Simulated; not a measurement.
# TiHOBrF2: results and run times by method

TiHOBrF2 (SMILES [OH][Ti]([F])([F])[Br]) has 6 atoms, and is taken here as neutral and with spin multiplicity 1. A run at the CCSD(T)/def2-TZVPP level (219 basis functions) needed 2.2 min, on 4 threads of an Intel Xeon Platinum 8488C (Sapphire Rapids). Every run below took under five minutes.

Neighbour distances: Ti–Br 2.35 Å, Ti–F 1.74 Å, Ti–O 1.76 Å, O–H 0.96 Å. Single points, run with an electronic-structure code. Each run used 4 threads of an Intel Xeon Platinum 8488C (Sapphire Rapids).

| Method | Basis | Energy (hartree) | Correlation energy (hartree) | HOMO–LUMO gap (eV) | Dipole (D) | Wall time | Notes |
| --- | --- | --- | --- | --- | --- | --- | --- |
| LDA | def2-TZVPP (219 functions) | −3692.17640 | – | 3.73 | – | 0.90 s |  |
| BLYP-D4 | def2-TZVPP (219 functions) | −3699.60722 | – | 3.72 | – | 1.5 s |  |
| B97M-V | def2-TZVPP (219 functions) | −3698.77642 | – | 4.22 | – | 5.5 s |  |
| r²SCAN-D4 | def2-TZVPP (219 functions) | −3699.40024 | – | 4.17 | 2.48 | 3.1 s | also forces |
| CAM-B3LYP-D4 | def2-TZVPP (219 functions) | −3699.63505 | – | 8.39 | – | 3.0 s |  |
| HSE06-D4 | def2-TZVPP (219 functions) | −3698.75839 | – | 5.23 | – | 2.8 s |  |
| PBE0-D4 | def2-TZVPP (219 functions) | −3698.77333 | – | 6.01 | – | 2.4 s |  |
| PBE-QIDH | def2-TZVPP (219 functions) | −3698.31051 | – | – | – | 4.5 s | 17 frozen orbitals |
| MP2 | def2-QZVPP (383 functions) | −3697.47874 | −1.86957 | – | – | 12 s | 17 frozen orbitals |
| RPA@PBE | def2-TZVPP (219 functions) | −3697.57829 | −2.17761 | – | – | 4.1 s | 17 frozen orbitals |
| CCSD(T) | def2-TZVPP (219 functions) | −3697.03976 | −1.50788 | – | – | 2.2 min | 17 frozen orbitals |

At the same numerical settings on the same kind of machine, PBE-QIDH/def2-TZVPP took about 3.0 times as long as BLYP-D4/def2-TZVPP, RPA@PBE/def2-TZVPP about 2.7 times and CCSD(T)/def2-TZVPP about 88 times. No ratio to BLYP-D4/def2-TZVPP is drawn for r²SCAN-D4/def2-TZVPP or MP2/def2-QZVPP, since the runs differ in settings.

The CCSD(T)/def2-TZVPP run was launched with `dft run in.yaml --threads 4 --pin off --events-out ev --progress --plain --max-ram 10444MiB`.

Times are wall-clock times, each measured once on a shared host, where other jobs can slow it. The times of the program are those of a development build of December 2026. Unless noted, its times include a search for a lower state from other starts. The results hold for the settings shown, and need not be converged.
